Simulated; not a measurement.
CoH2S2: results and run times by method

CoH2S2 has 5 atoms, and is taken here with a charge of +1 and with spin multiplicity 5, which need not be its ground state. A run at the PBE0-D4/def2-TZVP level (131 basis functions) finished in 5.0 s, on 4 threads of an Arm Neoverse V2, building on an earlier run.

Neighbour distances: Co–S 2.16 Å, S–H 1.35 Å. Single points, computed with an electronic-structure code. Settings: def2-TZVP (131 functions); unrestricted; no search from other starts; started from an earlier run. Each one ran with 4 threads of an Arm Neoverse V2.

Method     Energy (hartree)  Wall time
PBE-D4     −2179.54688       9.5 s
r²SCAN-D4  −2180.05279       17 s
PBE0-D4    −2179.59755       5.0 s

No ratio to PBE-D4 is drawn for r²SCAN-D4 or PBE0-D4, because of a start from an earlier run.

The PBE0-D4 run was launched with:
    dft run in.yaml --threads 4 --pin off --events-out ev --progress --plain --max-ram 3916MiB

Each time is the wall time of a single run on a host shared with other jobs, which makes it rough. The times of the program are those of a development build of December 2026. The results hold for the settings shown, and need not be converged.
